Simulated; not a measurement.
# The cost of calculations on LiSiH3Se

LiSiH3Se (SMILES [Li][Se][SiH3]) has 6 atoms, and is taken here as neutral and with spin multiplicity 1. A run at the CCSD(T)/def2-TZVPP level (151 basis functions) finished in 4.4 min, on 2 threads of an Intel Xeon at 2.5 GHz. Every run below took under five minutes.

Neighbour distances: Si–Se 2.18 Å, Li–Se 2.18 Å, Si–H 1.41 to 1.49 Å. The geometry need not be a minimum. Single points with forces, computed with an electronic-structure code. Settings: def2-TZVPP (151 functions). Hardware for each run: 2 threads of an Intel Xeon at 2.5 GHz.
- PBE-D4: 4.8 s; energy −2699.88918 hartree, dipole 7.39 D
- r²SCAN-D4: 7.5 s; energy −2700.38780 hartree, dipole 7.64 D
- PBE0-D4: 7.0 s; energy −2700.00527 hartree, HOMO–LUMO gap 4.37 eV, dipole 7.52 D
- ωB97M-V: 18 s; energy −2700.25768 hartree, dipole 7.57 D
- CCSD(T) (14 frozen orbitals): 4.4 min; energy −2698.52891 hartree, correlation energy −0.48707 hartree

At the same numerical settings on the same kind of machine, r²SCAN-D4 took about 1.6 times as long as PBE-D4, ωB97M-V about 3.7 times and CCSD(T) about 55 times.

The CCSD(T) run was launched with `dft run in.yaml --threads 2 --pin off --events-out ev --progress --plain --max-ram 3481MiB`.

Times are wall-clock times, each measured once on a shared host, where other jobs can slow it. The times of the program are those of a development build of December 2026. Unless noted, its times include a search for a lower state from other starts. Results belong to these settings; their convergence is not shown here.
